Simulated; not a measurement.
Timings for C4H5Cl3: HF and r²SCAN

C4H5Cl3 (SMILES ClC(Cl)(Cl)C1CC1) has 12 atoms, and is taken here as neutral and with spin multiplicity 1. A run at the r²SCAN-D4/def2-SVP level (135 basis functions) took 1.8 s, on 4 threads of an Arm Neoverse V2. Every run below took under ten seconds.

Neighbour distances: C–Cl 1.77 to 1.79 Å, C–C 1.49 to 1.50 Å, C–H 1.08 Å. Single points, run with an electronic-structure code. Each run used 4 threads of an Arm Neoverse V2.

Method     Basis                     Energy (hartree)  Wall time  Notes
r²SCAN-D4  def2-SVP (135 functions)  −1535.27379       1.8 s      no search from other starts
HF         STO-3G (52 functions)     −1516.22238       0.20 s

No ratio is drawn from the two times, since the runs differ in settings.

The r²SCAN-D4/def2-SVP run was launched with:
    dft run input.yaml --threads 4 --pin off --max-ram 7830MiB --events-out events.jsonl --progress --plain --runs-dir runs

Each time is the wall time of a single run on a host shared with other jobs, which makes it rough. The program was a development build of December 2026, and later builds may differ in speed. Unless noted, its times include a search for a lower state from other starts. The results hold for the settings shown, and need not be converged.
